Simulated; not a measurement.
# What PBE and CCSDT(Q) cost for CHP2

CHP2 has 4 atoms, and is taken here as neutral and with spin multiplicity 2. A run at the CCSDT(Q)/cc-pVDZ level (55 basis functions) finished in 3.9 min, on 1 thread of an Arm Neoverse N1.

Neighbour distances: C–P 1.66 to 1.75 Å, P–H 1.43 Å. Single points, run with an electronic-structure code. Settings: cc-pVDZ (55 functions); unrestricted. Each run used 1 thread of an Arm Neoverse N1.

| Method | Energy (hartree) | Correlation energy (hartree) | Wall time | Notes |
| --- | --- | --- | --- | --- |
| BLYP | −721.29787 | – | 9.5 s |  |
| PBE | −720.94455 | – | 9.5 s |  |
| r²SCAN | −721.23084 | – | 9.0 s |  |
| HF | −719.85546 | – | 2.2 s |  |
| B3LYP | −721.33820 | – | 6.0 s |  |
| PBE0 | −720.99458 | – | 6.0 s |  |
| ωB97M-V | −721.24250 | – | 25 s |  |
| B2PLYP | −720.99378 | – | 15 s | 11 frozen orbitals |
| RPA@PBE | −720.37195 | −0.58821 | 14 s | 11 frozen orbitals |
| CCSD(T) | −720.21585 | −0.36039 | 40 s | 11 frozen orbitals |
| CCSDT(Q) | −720.22444 | −0.36898 | 3.9 min | 11 frozen orbitals |

No ratio to PBE is drawn for the higher levels, because of searches for a lower state. ⟨S²⟩ of the unrestricted determinant reaches 1.85, against 0.75 for a pure spin state. CCSDT(Q) lies 8.59 millihartree below CCSD(T). The T1 diagnostic reaches 0.093, so coupled cluster is less dependable here than usual.

The CCSDT(Q) run was launched with `dft run in.yaml --threads 1 --pin off --events-out ev --progress --plain --max-ram 2393MiB`.

Times are wall-clock times, each measured once on a shared host, where other jobs can slow it. The program was a development build of December 2026, and later builds may differ in speed. Unless noted, its times include a search for a lower state from other starts. The results hold for the settings shown, and need not be converged.
